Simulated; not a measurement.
What r²SCAN and PBE0 cost for GeSiPH5O

GeSiPH5O (SMILES [SiH3][O][Ge]#[PH2]) has 9 atoms, and is taken here as neutral and with spin multiplicity 3, which need not be its ground state. A run at the PBE0/def2-TZVPD level (225 basis functions) finished in 14 s, on 2 threads of an AMD EPYC 7R43 (Zen 3).

Neighbour distances include: Ge–P 2.39 Å, Ge–O 1.82 Å, Si–O 1.67 Å, P–H 1.43 Å. Single point, computed with an electronic-structure code. Settings: def2-TZVPD (225 functions); unrestricted. PBE0 took 14 s on 2 threads of an AMD EPYC 7R43 (Zen 3). Result: energy −2785.51326 hartree.

Another geometry was used too. Neighbour distances include: Ge–P 2.39 Å, Ge–O 1.76 Å, Si–O 1.63 Å, P–H 1.39 to 1.40 Å. Single point, run with an electronic-structure code. Settings: def2-SVP (107 functions); unrestricted; no search from other starts. r²SCAN-D4 took 4.2 s on 2 threads of an AMD EPYC 7R43 (Zen 3). Result: energy −2785.43529 hartree.

The PBE0/def2-TZVPD run was launched with:
    dft run input.yaml --threads 2 --pin off --max-ram 4350MiB --events-out events.jsonl --progress --plain --runs-dir runs

Times are wall-clock times, each measured once on a host shared with other jobs, which makes it rough. The times of the program are those of a development build of December 2026. Unless noted, its times include a search for a lower state from other starts. Results belong to these settings; their convergence is not shown here.
